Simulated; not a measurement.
# TiVC2: results and run times by method

The system is a crystal of composition TiVC2. A run at the r²SCAN level (4 atoms, 18×18×18 k mesh) finished in 1.7 min, on 1 thread of an Arm Neoverse V2. Every run below took under five minutes.

Cell: 4 atoms, space group R-3m, edges of 5.208 Å, angles of 33.5°, 9.55 Å³ per atom. Single points with forces and stress, computed with an electronic-structure code. Settings: no spin polarisation.
- PBE (plane waves to 420 eV with PAW; 6×6×6 mesh): 3.6 s on 1 thread of an Arm Neoverse N1; no gap, pressure −0.8 GPa, largest force 0.002 eV/Å
- r²SCAN (plane waves to 500 eV with PAW; 18×18×18 mesh; also analysis of states): 1.7 min on 1 thread of an Arm Neoverse V2; no gap, pressure −2.7 GPa, largest force 0.014 eV/Å

No cost ratio is given, since the runs differ in hardware and settings.

The r²SCAN run was launched with `dft run input.yaml --threads 1 --pin off --max-ram 3072MiB --backend cpu --events-out ev --progress --plain --runs-dir out`.

Times are wall-clock times, each measured once on a host shared with other jobs, which makes it rough. The program was a development build of December 2026, and later builds may differ in speed. The results hold for the settings shown, and need not be converged.
